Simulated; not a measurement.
# The cost of calculations on CH7BGaGeLi

CH7BGaGeLi has 12 atoms, and is taken here as neutral and with spin multiplicity 1. A run at the r²SCAN-D4/def2-SVP level (136 basis functions) finished in 11 s, on 2 threads of an AMD EPYC (Zen 3).

Neighbour distances include: Ga–Ge 2.66 Å, Ge–C 2.14 Å, Li–Ge 2.71 Å, B–C 1.50 Å. Single points, computed with an electronic-structure code. Each one ran with 2 threads of an AMD EPYC (Zen 3).

| Method | Basis | Energy (hartree) | Wall time | Notes |
| --- | --- | --- | --- | --- |
| r²SCAN-D4 | def2-SVP (136 functions) | −4075.82318 | 11 s | no search from other starts |
| HF | STO-3G (58 functions) | −4025.63665 | 13 s |  |

No cost ratio is given, since the runs differ in settings.

The r²SCAN-D4/def2-SVP run was launched with `dft run input.yaml --threads 2 --pin off --max-ram 4350MiB --events-out events.jsonl --progress --plain --runs-dir runs`.

Times are wall-clock times, each measured once on a host shared with other jobs, which makes it rough. The program was a development build of December 2026, and later builds may differ in speed. Unless noted, its times include a search for a lower state from other starts. Results belong to these settings; their convergence is not shown here.
